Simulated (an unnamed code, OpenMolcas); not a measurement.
The cost of calculations on C2H5BClF

C2H5BClF has 10 atoms, and is taken here with a charge of +1 and with spin multiplicity 2. A run at the CCSD(T)/def2-SVP level (99 basis functions) took 4.5 min in the unnamed code, on 1 thread of an Arm Neoverse V2.

Neighbour distances include: C–Cl 1.78 Å, C–F 1.39 Å, C–C 1.51 Å, B–C 1.56 Å. Single points, run with the unnamed code. Settings: def2-SVP (99 functions); unrestricted. Hardware for each run: 1 thread of an Arm Neoverse V2.

Method    Energy (hartree)  Correlation energy (hartree)  Wall time  Notes
BLYP      −663.32266        –                             23 s
PBE       −662.95792        –                             23 s
r²SCAN    −663.24623        –                             49 s
HF        −661.55413        –                             14 s
HSE06     −662.98262        –                             49 s
PBE0      −663.00002        –                             37 s
ωB97M-V   −663.25909        –                             3.3 min
PBE-QIDH  −662.80048        –                             48 s       9 frozen orbitals
MP2       −662.19991        −0.64578                      24 s       9 frozen orbitals
RPA@PBE   −662.61124        −1.13794                      44 s       9 frozen orbitals
CCSD(T)   −662.27539        −0.72126                      4.5 min    9 frozen orbitals

No ratio to PBE is drawn for the higher levels, because of different settings or searches for a lower state. MP2 gives 90 % of the correlation energy of CCSD(T). The T1 diagnostic reaches 0.085, so coupled cluster is less dependable here than usual.

The geometry is the same as above. Single points, computed with OpenMolcas 26.06. Settings: def2-SVP (99 functions); unrestricted. Each run used 1 thread of an AMD EPYC 7R43 (Zen 3).

Method  Energy (hartree)
PBE     −662.95792
r²SCAN  −663.24625
HF      −661.55413
PBE0    −663.00002

The CCSD(T) run was launched with:
    dft run run.yaml --threads 1 --pin off --max-ram 3480MiB --events-out events.jsonl --progress --plain --runs-dir runs

Each time is the wall time of a single run on a host shared with other jobs, which makes it rough. The times of the unnamed code are those of a development build of December 2026. Unless noted, its times include a search for a lower state from other starts. Results belong to these settings; their convergence is not shown here.
